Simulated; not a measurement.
CGeN: results and run times by method

CGeN has 3 atoms, and is taken here as neutral and with spin multiplicity 2. A run at the CCSDT(Q)/cc-pVDZ level (55 basis functions) finished in 40 s, on 1 thread of an Arm Neoverse V2.

Neighbour distances: Ge–C 1.95 Å, C–N 1.16 Å. Single points, run with an electronic-structure code.

Method          Basis                    Energy (hartree)  Correlation energy (hartree)  Wall time  Hardware                                            Notes
PBE             cc-pVDZ (55 functions)   −2169.34553       –                             1.9 s      1 thread, Arm Neoverse V2                           unrestricted
r²SCAN          cc-pVDZ (55 functions)   −2169.70117       –                             5.5 s      1 thread, Arm Neoverse V2                           unrestricted
HF              cc-pVDZ (55 functions)   −2167.62091       –                             2.3 s      1 thread, Arm Neoverse V2                           unrestricted
B3LYP           cc-pVDZ (55 functions)   −2169.81508       –                             3.5 s      1 thread, Arm Neoverse V2                           unrestricted
HSE06           cc-pVDZ (55 functions)   −2169.39098       –                             3.9 s      1 thread, Arm Neoverse V2                           unrestricted
ωB97M-V         cc-pVDZ (55 functions)   −2169.63589       –                             9.5 s      1 thread, Arm Neoverse V2                           unrestricted
B2PLYP          cc-pVDZ (55 functions)   −2169.27028       –                             2.7 s      1 thread, Arm Neoverse V2                           16 frozen orbitals; unrestricted
MP2             cc-pVDZ (55 functions)   −2167.94760       −0.33215                      2.1 s      1 thread, Arm Neoverse V2                           16 frozen orbitals; restricted open-shell
RPA@PBE         cc-pVDZ (55 functions)   −2168.10756       −0.52256                      3.0 s      1 thread, Arm Neoverse V2                           16 frozen orbitals; unrestricted
SC-NEVPT2(9,7)  STO-3G (28 functions)    −2142.98185       –                             2.8 s      1 thread, Arm Neoverse V2                           restricted open-shell; also forces
CCSD(T)         cc-pVDZ (55 functions)   −2167.98015       −0.35924                      8.0 s      1 thread, Arm Neoverse V2                           16 frozen orbitals; unrestricted
CCSD(T)         cc-pVTZ (103 functions)  −2168.14765       −0.43803                      13 s       1 × NVIDIA H100 + 2 threads, AMD EPYC 7R13 (Zen 3)  16 frozen orbitals; restricted open-shell; also forces
CCSDT(Q)        cc-pVDZ (55 functions)   −2167.98267       −0.36176                      40 s       1 thread, Arm Neoverse V2                           16 frozen orbitals; unrestricted

No ratio to PBE/cc-pVDZ is drawn for the higher levels, because of different hardware or settings or searches for a lower state. CCSDT(Q)/cc-pVDZ lies 2.52 millihartree below CCSD(T)/cc-pVDZ.

The CCSDT(Q)/cc-pVDZ run was launched with:
    dft run in.yaml --threads 1 --pin off --events-out ev --progress --plain --max-ram 2393MiB

Times are wall-clock times, each measured once on a host shared with other jobs, which makes it rough. Other jobs may have used the GPU too. The times of the program are those of a development build of December 2026. Unless noted, its times include a search for a lower state from other starts. The results hold for the settings shown, and need not be converged.
